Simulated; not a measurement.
CH4F2OSi2: results and run times by method

CH4F2OSi2 (SMILES FC1(F)O[SiH2][SiH2]1) has 10 atoms, and is taken here as neutral and with spin multiplicity 1. A run at the CCSD(T)/def2-TZVPP level (264 basis functions) took 5.0 min, on 4 threads of an Arm Neoverse V1.

Neighbour distances include: Si–Si 2.32 Å, Si–O 1.69 Å, Si–C 1.96 Å, C–F 1.35 Å. Single points, computed with an electronic-structure code. Each one ran with 4 threads of an Arm Neoverse V1.

Method     Basis                       Energy (hartree)  Correlation energy (hartree)  HOMO–LUMO gap (eV)  Dipole (D)  Wall time  Notes
PBE-D4     def2-TZVPP (264 functions)  −893.96970        –                             5.54                2.97        2.9 s      also forces
r²SCAN-D4  def2-TZVPP (264 functions)  −894.38599        –                             6.14                3.13        6.0 s      also forces
B3LYP-D4   def2-TZVPP (264 functions)  −894.62864        –                             7.21                3.39        6.0 s      also forces
PBE0-D4    def2-TZVPP (264 functions)  −894.02396        –                             7.61                –           3.8 s
ωB97X-V    def2-TZVPP (264 functions)  −894.38288        –                             11.89               –           9.5 s
B2PLYP     def2-TZVPP (264 functions)  −894.14413        –                             –                   –           7.0 s      14 frozen orbitals
MP2        def2-QZVPP (488 functions)  −893.21907        −1.21747                      –                   –           30 s       14 frozen orbitals
CCSD(T)    def2-TZVPP (264 functions)  −893.16942        −1.19944                      –                   –           5.0 min    14 frozen orbitals

At the same numerical settings on the same kind of machine, r²SCAN-D4/def2-TZVPP took about 2.1 times as long as PBE-D4/def2-TZVPP, and B3LYP-D4/def2-TZVPP about 2.1 times. No ratio to PBE-D4/def2-TZVPP is drawn for the other higher levels, since the runs differ in settings.

The CCSD(T)/def2-TZVPP run was launched with:
    dft run in.yaml --threads 4 --pin off --events-out ev --progress --plain --max-ram 10444MiB

Times are wall-clock times, each measured once on a shared host, where other jobs can slow it. The program was a development build of December 2026, and later builds may differ in speed. Unless noted, its times include a search for a lower state from other starts. Results belong to these settings; their convergence is not shown here.
